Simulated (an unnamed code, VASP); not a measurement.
# CaZnS2 at 3 levels of theory: results, times and hardware

The system is a periodic cell of composition CaZnS2.

Cell: 4 atoms, edges of 4.094, 4.056 and 6.873 Å, angles of 90°, 90° and 119.1°, 24.93 Å³ per atom. Single points with forces, stress and bands on a path, run with the unnamed code. Settings: a 12×12×4 k mesh; no spin polarisation. Each one ran with 4 threads of an Arm Neoverse V1.
- PBE (plane waves to 420 eV with PAW; also fields on a grid): 20 s; gap 1.93 eV, pressure 1.0 GPa, largest force 0.122 eV/Å
- r²SCAN (plane waves to 500 eV with PAW): 49 s; gap 2.40 eV, pressure 0.0 GPa, largest force 0.002 eV/Å

No cost ratio is given, since the runs differ in settings.

Another cell: 4 atoms, space group P3m1, edges of 4.094, 4.094 and 6.873 Å, angles of 90°, 90° and 120°, 24.94 Å³ per atom. Single point with forces, stress and fields on a grid, computed with VASP 6.6.1. Settings: plane waves to 400 eV with PAW (Ca_sv, S, Zn); a 6×6×2 k mesh; no spin polarisation. HSE06 result: gap 3.02 eV, pressure 0.6 GPa, largest force 0.100 eV/Å.

Each step of the HSE06 run was launched with `mpirun -np 1 vasp_std > vasp.out`.

Times are wall-clock times, each measured once on a host shared with other jobs, which makes it rough. The times of the unnamed code are those of a development build of December 2026. Gaps are read on the k mesh, which can miss the band edges. Results belong to these settings; their convergence is not shown here.
